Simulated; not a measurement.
# Timings for C2H3AlO: PBE, CCSD(T) and more

C2H3AlO has 7 atoms, and is taken here as neutral and with spin multiplicity 1. A run at the CCSD(T)/def2-TZVPP level (177 basis functions) took 36 s, on 2 threads of an Arm Neoverse V1. Every run below took under a minute.

Neighbour distances include: Al–O 2.14 Å, Al–C 2.01 Å, C–C 1.22 Å, O–H 0.96 to 0.97 Å. Single points, run with an electronic-structure code. Settings: def2-TZVPP (177 functions). Each one ran with 2 threads of an Arm Neoverse V1.
- PBE-D4: 2.8 s; energy −395.35261 hartree
- r²SCAN-D4: 4.7 s; energy −395.55038 hartree
- B3LYP-D4: 3.7 s; energy −395.70436 hartree
- PBE0-D4: 3.5 s; energy −395.37576 hartree, HOMO–LUMO gap 4.18 eV
- ωB97M-V: 12 s; energy −395.60272 hartree
- CCSD(T) (8 frozen orbitals): 36 s; energy −394.93686 hartree, correlation energy −0.66862 hartree

At the same numerical settings on the same kind of machine, ωB97M-V took about 2.4 times as long as r²SCAN-D4, and CCSD(T) about 7.6 times.

The CCSD(T) run was launched with `dft run in.yaml --threads 2 --pin off --events-out ev --progress --plain --max-ram 4352MiB`.

Times are wall-clock times, each measured once on a host shared with other jobs, which makes it rough. The program was a development build of December 2026, and later builds may differ in speed. Unless noted, its times include a search for a lower state from other starts. The results hold for the settings shown, and need not be converged.
